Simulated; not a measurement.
# BSiH7O2 at 12 levels of theory: results, times and hardware

BSiH7O2 has 11 atoms, and is taken here as neutral and with spin multiplicity 1. A run at the CCSD(T)/def2-TZVPP level (233 basis functions) finished in 94 s, on 4 threads of an Arm Neoverse V1. Every run below took under five minutes.

Neighbour distances include: B–Si 2.21 Å, B–O 1.40 to 1.41 Å, Si–H 1.48 to 1.49 Å, O–H 0.96 Å. The geometry comes from a search for a transition state. Single points, computed with an electronic-structure code. Hardware for each run: 4 threads of an Arm Neoverse V1.

| Method | Basis | Energy (hartree) | Correlation energy (hartree) | HOMO–LUMO gap (eV) | Wall time | Notes |
| --- | --- | --- | --- | --- | --- | --- |
| LDA | def2-TZVPP (233 functions) | −466.51847 | – | – | 1.1 s |  |
| PBE-D4 | def2-TZVPP (233 functions) | −468.72875 | – | – | 1.5 s |  |
| B97M-V | def2-TZVPP (233 functions) | −468.97204 | – | – | 8.0 s |  |
| r²SCAN-D4 | def2-TZVPP (233 functions) | −468.96360 | – | – | 3.4 s |  |
| HF | STO-3G (31 functions) | −461.61322 | – | – | 0.10 s |  |
| B3LYP-D4 | def2-TZVPP (233 functions) | −469.12362 | – | – | 1.9 s |  |
| PBE0-D4 | def2-TZVPP (233 functions) | −468.76251 | – | 6.40 | 2.3 s |  |
| ωB97M-V | def2-TZVPP (233 functions) | −468.97783 | – | – | 7.5 s |  |
| PBE-QIDH | def2-TZVPP (233 functions) | −468.64502 | – | – | 4.8 s | 8 frozen orbitals |
| MP2 | def2-QZVPP (451 functions) | −468.30936 | −0.81827 | – | 20 s | 8 frozen orbitals |
| RPA@PBE | def2-TZVPP (233 functions) | −468.67985 | −1.25993 | – | 5.5 s | 8 frozen orbitals |
| CCSD(T) | def2-TZVPP (233 functions) | −468.30072 | −0.82747 | – | 94 s | 8 frozen orbitals |

At the same numerical settings on the same kind of machine, PBE-QIDH/def2-TZVPP took about 3.2 times as long as PBE-D4/def2-TZVPP, RPA@PBE/def2-TZVPP about 3.7 times and CCSD(T)/def2-TZVPP about 62 times. No ratio to PBE-D4/def2-TZVPP is drawn for MP2/def2-QZVPP, since the runs differ in settings.

The CCSD(T)/def2-TZVPP run was launched with `dft run in.yaml --threads 4 --pin off --events-out ev --progress --plain --max-ram 9574MiB`.

Each time is the wall time of a single run on a shared host, where other jobs can slow it. The program was a development build of December 2026, and later builds may differ in speed. Unless noted, its times include a search for a lower state from other starts. The results hold for the settings shown, and need not be converged.
